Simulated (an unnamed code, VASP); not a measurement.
# Timings for GaAl11P12: PBEsol, HSE06 and more

The system is an interface cell of composition GaAl11P12. A run at the HSE06 level (24 atoms, 4×3×1 k mesh) needed 26 min in VASP, on one NVIDIA H100 GPU and 4 MPI ranks on an AMD EPYC 7R13 (Zen 3).

Cell: 24 atoms, edges of 3.846, 5.438 and 23.291 Å, angles of 90°. Single points with forces and stress, computed with VASP 6.6.1. Settings: no spin polarisation.

| Method | Basis | k mesh | Gap (eV) | Largest force (eV/Å) | Wall time | Hardware | Notes |
| --- | --- | --- | --- | --- | --- | --- | --- |
| PBEsol | PAW (Al, Ga_d, P), 400 eV | 6×4×1 | 1.33 | 0.015 | 4.2 min | 1 MPI rank, AMD EPYC 9R14 (Zen 4) | also fields on a grid |
| r²SCAN | PAW (Al, Ga_d, P), 440 eV | 4×3×1 | 1.78 | 0.068 | 8.5 min | 1 MPI rank, AMD EPYC 9R14 (Zen 4) |  |
| HSE06 | PAW (Al, Ga_d, P), 400 eV | 4×3×1 | 2.16 | 0.087 | 26 min | 1 × NVIDIA H100 + 4 MPI ranks, AMD EPYC 7R13 (Zen 3) | PRECFOCK = Fast; also fields on a grid |

No ratio to PBEsol is drawn for r²SCAN or HSE06, since the runs differ in hardware or settings. The times of r²SCAN and HSE06 include a first step with PBE, which took 2.4 min and 3.4 min. A busy host probably lengthened the run of HSE06.

The cell is the same as above. Single points with forces, populations and analysis of states, run with the unnamed code. Settings: a 4×3×1 k mesh; no spin polarisation. Hardware for each run: one NVIDIA H100 GPU and 2 threads of an AMD EPYC 7R13 (Zen 3).

| Method | Basis | Gap (eV) | Largest force (eV/Å) |
| --- | --- | --- | --- |
| r²SCAN | PAW, 500 eV | 1.78 | 0.044 |
| HSE06 | PAW, 420 eV | 2.15 | 0.086 |

Each step of the HSE06 (VASP) run was launched with `mpirun -np 4 vasp_std > vasp.out`.

Each time is the wall time of a single run on a shared host, where other jobs can slow it. Other jobs may have used the GPU too. The unnamed code was a development build of December 2026. Gaps lie between the cell's highest filled and lowest empty level on the k mesh. Results belong to these settings; their convergence is not shown here.
